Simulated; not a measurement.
# Timings for C2H9CuN2Si2: PBE, CCSD(T) and more

C2H9CuN2Si2 has 16 atoms, and is taken here as neutral and with spin multiplicity 1. A run at the CCSD(T)/def2-SVP level (168 basis functions) finished in 64 s, on 4 threads of an Arm Neoverse V2, building on an earlier run. Every run below took under five minutes.

Neighbour distances include: Cu–Si 3.03 Å, Cu–N 1.80 to 1.83 Å, Si–N 1.72 Å, C–N 1.16 Å. Single points, run with an electronic-structure code. Settings: no search from other starts; started from an earlier run. Each run used 4 threads of an Arm Neoverse V2.

| Method | Basis | Energy (hartree) | Correlation energy (hartree) | HOMO–LUMO gap (eV) | Dipole (D) | Wall time | Notes |
| --- | --- | --- | --- | --- | --- | --- | --- |
| PBE-D4 | def2-TZVP (297 functions) | −2410.02774 | – | 2.80 | – | 4.9 s |  |
| r²SCAN-D4 | def2-TZVP (297 functions) | −2410.63165 | – | 3.16 | 10.38 | 11 s | also forces |
| PBE0-D4 | def2-TZVP (297 functions) | −2410.08584 | – | 4.82 | – | 11 s |  |
| ωB97M-V | def2-TZVP (297 functions) | −2410.57585 | – | 8.99 | – | 25 s |  |
| B2PLYP | def2-TZVP (297 functions) | −2410.09779 | – | – | – | 14 s | 23 frozen orbitals |
| MP2 | def2-TZVP (297 functions) | −2408.24840 | −1.42690 | – | – | 9.1 s | 23 frozen orbitals |
| RPA@PBE | def2-TZVP (297 functions) | −2408.86741 | −2.17945 | – | – | 14 s | 23 frozen orbitals |
| CCSD(T) | def2-SVP (168 functions) | −2407.37530 | −1.20588 | – | – | 64 s | 23 frozen orbitals |

No ratio to PBE-D4/def2-TZVP is drawn for the higher levels, because of different settings or a start from an earlier run.

The CCSD(T)/def2-SVP run was launched with `dft run in.yaml --threads 4 --pin off --events-out ev --progress --plain --max-ram 4787MiB`.

Times are wall-clock times, each measured once on a shared host, where other jobs can slow it. The times of the program are those of a development build of December 2026. The results hold for the settings shown, and need not be converged.
